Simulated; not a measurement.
# How long does r²SCAN take for MgBeNHS?

MgBeNHS (SMILES S=[N+]1[BeH-][Mg]1) has 5 atoms, and is taken here as neutral and with spin multiplicity 1. A run at the r²SCAN-D4/def2-SVP level (64 basis functions) needed 2.4 s, on 2 threads of an Intel Xeon at 2.5 GHz (Skylake/Cascade Lake). Every run below took under ten seconds.

Neighbour distances include: N–S 1.59 Å, Mg–N 2.19 Å, Mg–Be 2.38 Å, Be–N 1.52 Å. Single points, computed with an electronic-structure code. Each run used 2 threads of an Intel Xeon at 2.5 GHz (Skylake/Cascade Lake).

| Method | Basis | Energy (hartree) | Wall time | Notes |
| --- | --- | --- | --- | --- |
| r²SCAN-D4 | def2-SVP (64 functions) | −667.96314 | 2.4 s | no search from other starts |
| HF | STO-3G (29 functions) | −658.95828 | 0.80 s |  |

No ratio is drawn from the two times, since the runs differ in settings.

The r²SCAN-D4/def2-SVP run was launched with `dft run input.yaml --threads 2 --pin off --max-ram 4350MiB --events-out events.jsonl --progress --plain --runs-dir runs`.

Times are wall-clock times, each measured once on a shared host, where other jobs can slow it. The times of the program are those of a development build of December 2026. Unless noted, its times include a search for a lower state from other starts. The results hold for the settings shown, and need not be converged.
